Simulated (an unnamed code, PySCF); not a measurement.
C5H8Ge: results and run times by method

C5H8Ge (SMILES C[C]1=CC=[CH][GeH2]1) has 14 atoms, and is taken here as neutral and with spin multiplicity 1. A run at the CCSD(T)/def2-SVP level (142 basis functions) needed 33 s in the unnamed code, on 4 threads of an Arm Neoverse V1.

Neighbour distances: Ge–C 1.95 to 1.97 Å, C–C 1.34 to 1.49 Å, Ge–H 1.50 Å, C–H 1.08 to 1.09 Å. TDDFT calculations with polarisability, run with PySCF 2.14.0 (with in-house routines). Settings: density fitting. Each run used 1 thread of an Arm Neoverse V1.

Method  Basis                        Lowest singlet excitation (eV)  HOMO–LUMO gap (eV)  Notes
KT3     aug-cc-pVDZ (223 functions)  4.09                            3.31                3 singlets and 2 triplets
PBE0    def2-SVPD (202 functions)    4.35                            5.19                6 singlets and 2 triplets

Another geometry was used too. Neighbour distances: Ge–C 1.95 to 1.97 Å, C–C 1.35 to 1.50 Å, Ge–H 1.54 Å, C–H 1.09 to 1.10 Å. Single points, run with the unnamed code. Hardware for each run: 4 threads of an Arm Neoverse V1.

Method   Basis                       Energy (hartree)  Correlation energy (hartree)  Wall time  Notes
MP2      def2-TZVPP (315 functions)  −2270.45528       −1.06759                      11 s       14 frozen orbitals
CCSD(T)  def2-SVP (142 functions)    −2269.89594       −0.98307                      33 s       14 frozen orbitals

No ratio is drawn from the two times, since the runs differ in settings.

Neighbour distances: Ge–C 1.95 to 1.97 Å, C–C 1.34 to 1.49 Å, Ge–H 1.50 Å, C–H 1.08 to 1.09 Å. Single point, run with the unnamed code. Settings: def2-SVP (142 functions); no search from other starts. r²SCAN-D4 took 2.2 s on 4 threads of an Arm Neoverse V1. Result: energy −2271.77014 hartree.

The CCSD(T)/def2-SVP run was launched with:
    dft run input.yaml --threads 4 --pin off --max-ram 7830MiB --events-out events.jsonl --progress --plain --runs-dir runs

Each time is the wall time of a single run on a host shared with other jobs, which makes it rough. The times of the unnamed code are those of a development build of December 2026. Unless noted, its times include a search for a lower state from other starts. The results hold for the settings shown, and need not be converged.
